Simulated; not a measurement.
# The cost of calculations on Ga2O3

The system is a periodic cell of composition Ga2O3. A run at the r²SCAN level (120 atoms, 1×1×1 k mesh) needed 20 s, on one NVIDIA H100 GPU and 2 threads of an AMD EPYC 7R13 (Zen 3).

Cell: 120 atoms, space group P1, edges of 12.277, 9.142 and 11.621 Å, angles of 90°, 103.7° and 90°, 10.56 Å³ per atom. Single points with forces, populations and analysis of states, run with an electronic-structure code. Settings: a 1×1×1 k mesh; no spin polarisation. Each one ran with one NVIDIA H100 GPU and 2 threads of an AMD EPYC 7R13 (Zen 3).

| Method | Basis | Gap (eV) | Largest force (eV/Å) | Wall time | Notes |
| --- | --- | --- | --- | --- | --- |
| PBE | PAW, 420 eV | 1.28 | 11.383 | 15 s |  |
| r²SCAN | PAW, 500 eV | 1.84 | 11.364 | 20 s | also fields on a grid |

No ratio is drawn from the two times, since the runs differ in settings. The forces show that the atoms are well away from equilibrium.

The r²SCAN run was launched with `dft run in.yaml --threads 2 --pin off --max-ram 30400MiB --runs-dir r --events-out ev --progress --plain --backend cuda --devices 0, --max-vram 18GiB`.

Each time is the wall time of a single run on a shared host, where other jobs can slow it. Other jobs may have used the GPU too. The program was a development build of December 2026, and later builds may differ in speed. Gaps are read on the k mesh, which can miss the band edges. Results belong to these settings; their convergence is not shown here.
